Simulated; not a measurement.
# The cost of calculations on Ge5S5

Ge5S5 has 10 atoms, and is taken here as neutral and with spin multiplicity 3, which need not be its ground state. A run at the PBE0-D4/def2-SVP level (250 basis functions) finished in 31 s, on 4 threads of an AMD EPYC 7B13 (Zen 3).

Neighbour distances: Ge–S 2.20 to 2.54 Å. Single points, run with an electronic-structure code. Settings: def2-SVP (250 functions); unrestricted; no search from other starts. Each run used 4 threads of an AMD EPYC 7B13 (Zen 3).
- PBE-D4 (started from an earlier run): 13 s; energy −12371.97908 hartree
- r²SCAN-D4 (started from an earlier run): 36 s; energy −12374.19121 hartree
- PBE0-D4: 31 s; energy −12372.36402 hartree

No ratio to PBE-D4 is drawn for r²SCAN-D4 or PBE0-D4, because of different settings or a start from an earlier run.

The PBE0-D4 run was launched with `dft run in.yaml --threads 4 --pin off --events-out ev --progress --plain --max-ram 6963MiB`.

Times are wall-clock times, each measured once on a shared host, where other jobs can slow it. The program was a development build of December 2026, and later builds may differ in speed. The results hold for the settings shown, and need not be converged.
